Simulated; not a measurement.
# How long does HSE06 take for ZnIn27P27?

The system is a supercell of composition ZnIn27P27. A run at the HSE06 level (55 atoms, 1×1×1 shifted k mesh) needed 29 s, on one NVIDIA H100 GPU and 2 threads of an AMD EPYC 7R13 (Zen 3), building on an earlier run. Every run below took under a minute.

Cell: 55 atoms, edges of 12.533 Å, angles of 60°, 25.31 Å³ per atom. Single points with forces, run with an electronic-structure code. Settings: no spin polarisation. Each one ran with one NVIDIA H100 GPU and 2 threads of an AMD EPYC 7R13 (Zen 3).
- PBE (plane waves to 420 eV with PAW (an earlier set); 2×2×2 shifted mesh; started from an earlier run; also populations and analysis of states): 13 s; gap 0.37 eV, largest force 0.021 eV/Å
- r²SCAN (plane waves to 500 eV with PAW (an earlier set); 2×2×2 shifted mesh): 13 s; gap 0.54 eV, largest force 0.093 eV/Å
- HSE06 (plane waves to 420 eV with PAW (an earlier set); 1×1×1 shifted mesh; started from an earlier run; also populations and analysis of states): 29 s; largest force 0.157 eV/Å

No ratio to PBE is drawn for r²SCAN or HSE06, since the runs differ in settings. At one k point in this cell, the results of HSE06 may be off.

Each time is the wall time of a single run on a host shared with other jobs, which makes it rough. Other jobs may have used the GPU too. The program was a development build of December 2026, and later builds may differ in speed. Gaps lie between the cell's highest filled and lowest empty level on the k mesh. Results belong to these settings; their convergence is not shown here.
